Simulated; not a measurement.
# The cost of calculations on C3H6ClK

C3H6ClK has 11 atoms, and is taken here as neutral and with spin multiplicity 3, which need not be its ground state. A run at the PBE0/def2-TZVPD level (247 basis functions) finished in 34 s, on 2 threads of an Arm Neoverse V1.

Neighbour distances: K–Cl 2.71 Å, K–C 3.30 Å, C–C 1.35 to 1.49 Å, C–H 1.10 to 1.12 Å. Single point, run with an electronic-structure code. Settings: def2-TZVPD (247 functions); unrestricted. PBE0 took 34 s on 2 threads of an Arm Neoverse V1. Result: energy −1177.54878 hartree.

Another geometry was used too. Neighbour distances: K–Cl 2.57 Å, K–C 3.23 to 3.45 Å, C–C 1.32 to 1.49 Å, C–H 1.08 to 1.09 Å. Single point, run with an electronic-structure code. Settings: def2-SVP (114 functions); unrestricted; no search from other starts. r²SCAN-D4 took 9.0 s on 2 threads of an Arm Neoverse V1. Result: energy −1177.50278 hartree.

The PBE0/def2-TZVPD run was launched with `dft run input.yaml --threads 2 --pin off --max-ram 4350MiB --events-out events.jsonl --progress --plain --runs-dir runs`.

Each time is the wall time of a single run on a shared host, where other jobs can slow it. The program was a development build of December 2026, and later builds may differ in speed. Unless noted, its times include a search for a lower state from other starts. The results hold for the settings shown, and need not be converged.
